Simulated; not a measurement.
# What PBE and r²SCAN cost for ZnGeP2

The system is a crystal of composition ZnGeP2. A run at the r²SCAN level (8 atoms, 6×4×4 k mesh) took 33 s, on 2 threads of an Arm Neoverse V2. Every run below took under a minute.

Cell: 8 atoms, space group Pmc2_1, edges of 3.792, 6.656 and 6.305 Å, angles of 90°, 19.89 Å³ per atom. Single points with forces, stress and bands on a path, run with an electronic-structure code. Settings: a 6×4×4 k mesh; no spin polarisation. Each one ran with 2 threads of an Arm Neoverse V2.

| Method | Basis | Gap (eV) | Pressure (GPa) | Largest force (eV/Å) | Wall time |
| --- | --- | --- | --- | --- | --- |
| PBE | PAW, 420 eV | 0.42 | 2.4 | 0.104 | 14 s |
| r²SCAN | PAW, 500 eV | 0.69 | 0.0 | 0.001 | 33 s |

No ratio is drawn from the two times, since the runs differ in settings.

The r²SCAN run was launched with `dft run input.yaml --threads 2 --pin off --max-ram 3686MiB --backend cpu --events-out ev --progress --plain --runs-dir out`.

Times are wall-clock times, each measured once on a host shared with other jobs, which makes it rough. The program was a development build of December 2026, and later builds may differ in speed. Gaps are read on the k mesh, which can miss the band edges. Results belong to these settings; their convergence is not shown here.
